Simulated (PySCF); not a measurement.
# How long does r²SCAN take for SmH6O3?

SmH6O3 has 10 atoms, and is taken here with a charge of +3 and with spin multiplicity 1. A run at the r²SCAN level (105 basis functions) took 7.3 s in PySCF, on 2 threads of an Arm Neoverse V2, building on an earlier run. Every run below took under ten seconds.

Neighbour distances: Sm–O 2.31 Å, O–H 0.99 Å. Single points with forces, computed with PySCF 2.14.0. Settings: Sm lcecp-1-SVP with ECP51, O def2-SVP, H def2-SVP (105 functions); density fitting; 5 f electrons in the core, outside the multiplicity; started from an earlier run. Each run used 2 threads of an Arm Neoverse V2.

| Method | Energy (hartree) | HOMO–LUMO gap (eV) | Wall time |
| --- | --- | --- | --- |
| r²SCAN | −262.66097 | 6.49 | 7.3 s |
| HF | −261.21773 | 16.20 | 2.2 s |

No ratio is drawn from the two times, because of a start from an earlier run.

The r²SCAN run was launched with `OMP_NUM_THREADS=2 python run.py`.

Each time is the wall time of a single run on a host shared with other jobs, which makes it rough. The results hold for the settings shown, and need not be converged.
